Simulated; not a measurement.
# What PBE and PBE-QIDH cost for C5H16OSi2

C5H16OSi2 has 24 atoms, and is taken here with a charge of +1 and with spin multiplicity 2. A run at the PBE-QIDH/def2-TZVP level (356 basis functions) took 11 s, on one NVIDIA H100 GPU and 2 threads of an AMD EPYC 7R13 (Zen 3), building on an earlier run. Every run below took under a minute.

Neighbour distances: Si–O 1.66 to 1.67 Å, Si–C 1.87 to 1.88 Å, Si–H 1.50 Å, C–H 1.10 Å. Single points, run with an electronic-structure code. Settings: def2-TZVP (356 functions); unrestricted; no search from other starts. Each one ran with one NVIDIA H100 GPU and 2 threads of an AMD EPYC 7R13 (Zen 3).
- PBE-D4 (started from an earlier run): 3.9 s; energy −853.67334 hartree
- PBE0-D4: 10 s; energy −853.75608 hartree
- PBE-QIDH (16 frozen orbitals; started from an earlier run): 11 s; energy −853.49992 hartree

No ratio to PBE-D4 is drawn for PBE0-D4 or PBE-QIDH, because of different settings or a start from an earlier run.

The PBE-QIDH run was launched with `dft run in.yaml --threads 2 --pin off --events-out ev --progress --plain --max-ram 32768MiB --backend cuda --devices 0, --max-vram 18GiB`.

Times are wall-clock times, each measured once on a shared host, where other jobs can slow it. Other jobs may have used the GPU too. The program was a development build of December 2026, and later builds may differ in speed. The results hold for the settings shown, and need not be converged.
